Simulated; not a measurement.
# How long does CCSD(T) take for CH6BClSn?

CH6BClSn (SMILES ClB[CH2][SnH3]) has 10 atoms, and is taken here as neutral and with spin multiplicity 1. A run at the CCSD(T)/def2-TZVPP level (238 basis functions) needed 2.5 min, on 4 threads of an Arm Neoverse V1. Every run below took under five minutes.

Neighbour distances include: Sn–C 2.18 Å, B–Cl 1.76 Å, B–C 1.52 Å, Sn–H 1.70 to 1.71 Å. Single points, computed with an electronic-structure code. Settings: core potential. Hardware for each run: 4 threads of an Arm Neoverse V1.

| Method | Basis | Energy (hartree) | Correlation energy (hartree) | HOMO–LUMO gap (eV) | Dipole (D) | Wall time | Notes |
| --- | --- | --- | --- | --- | --- | --- | --- |
| PBE-D4 | def2-TZVPP (238 functions) | −740.82604 | – | 4.80 | 1.80 | 2.5 s | also forces |
| r²SCAN-D4 | def2-TZVPP (238 functions) | −741.12829 | – | 5.40 | 1.87 | 4.5 s | also forces |
| PBE0-D4 | def2-TZVPP (238 functions) | −740.89220 | – | 7.00 | – | 2.9 s |  |
| ωB97M-V | def2-TZVPP (238 functions) | −741.00180 | – | 11.04 | 1.82 | 12 s | also forces |
| ωB97X-V | def2-TZVPP (238 functions) | −741.01959 | – | 11.40 | – | 8.0 s |  |
| B2PLYP | def2-TZVPP (238 functions) | −740.71066 | – | – | – | 5.0 s | 11 frozen orbitals |
| MP2 | def2-QZVPP (446 functions) | −740.02445 | −1.05440 | – | – | 18 s | 11 frozen orbitals |
| CCSD(T) | def2-TZVPP (238 functions) | −739.83227 | −0.87967 | – | – | 2.5 min | 11 frozen orbitals |

On like hardware and at like settings, r²SCAN-D4/def2-TZVPP took about 1.8 times as long as PBE-D4/def2-TZVPP, and ωB97M-V/def2-TZVPP about 4.7 times. No ratio to PBE-D4/def2-TZVPP is drawn for the other higher levels, since the runs differ in settings.

The CCSD(T)/def2-TZVPP run was launched with `dft run in.yaml --threads 4 --pin off --events-out ev --progress --plain --max-ram 10444MiB`.

Times are wall-clock times, each measured once on a host shared with other jobs, which makes it rough. The program was a development build of December 2026, and later builds may differ in speed. Unless noted, its times include a search for a lower state from other starts. Results belong to these settings; their convergence is not shown here.
